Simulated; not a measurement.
How long does CCSD(T) take for GeH4Se4?

GeH4Se4 has 9 atoms, and is taken here with a charge of +1 and with spin multiplicity 2. A run at the CCSD(T)/def2-TZVPP level (296 basis functions) finished in 5.1 min, on one NVIDIA H100 GPU and 2 threads of an AMD EPYC 7R13 (Zen 3). Every run below took under ten minutes.

Neighbour distances: Ge–Se 2.35 to 2.36 Å, Se–H 1.47 Å. Single points, computed with an electronic-structure code. Settings: unrestricted. Each one ran with one NVIDIA H100 GPU and 2 threads of an AMD EPYC 7R13 (Zen 3).

Method     Basis                       Energy (hartree)  Correlation energy (hartree)  Wall time  Notes
PBE-D4     def2-TZVPP (296 functions)  −11683.70090      –                             71 s
r²SCAN-D4  def2-TZVPP (296 functions)  −11685.38928      –                             37 s
B3LYP-D4   def2-TZVPP (296 functions)  −11685.63872      –                             34 s
PBE0-D4    def2-TZVPP (296 functions)  −11684.04512      –                             35 s
ωB97M-V    def2-TZVPP (296 functions)  −11684.75173      –                             43 s
B2PLYP     def2-TZVPP (296 functions)  −11683.53278      –                             41 s       45 frozen orbitals
MP2        def2-QZVPP (565 functions)  −11679.90506      −2.78541                      41 s       45 frozen orbitals
CCSD(T)    def2-TZVPP (296 functions)  −11678.27987      −1.39086                      5.1 min    45 frozen orbitals

No ratio to PBE-D4/def2-TZVPP is drawn for the higher levels, because of different settings or searches for a lower state.

The CCSD(T)/def2-TZVPP run was launched with:
    dft run in.yaml --threads 2 --pin off --events-out ev --progress --plain --max-ram 32768MiB --backend cuda --devices 0, --max-vram 18GiB

Each time is the wall time of a single run on a shared host, where other jobs can slow it. Other jobs may have used the GPU too. The times of the program are those of a development build of December 2026. Unless noted, its times include a search for a lower state from other starts. The results hold for the settings shown, and need not be converged.
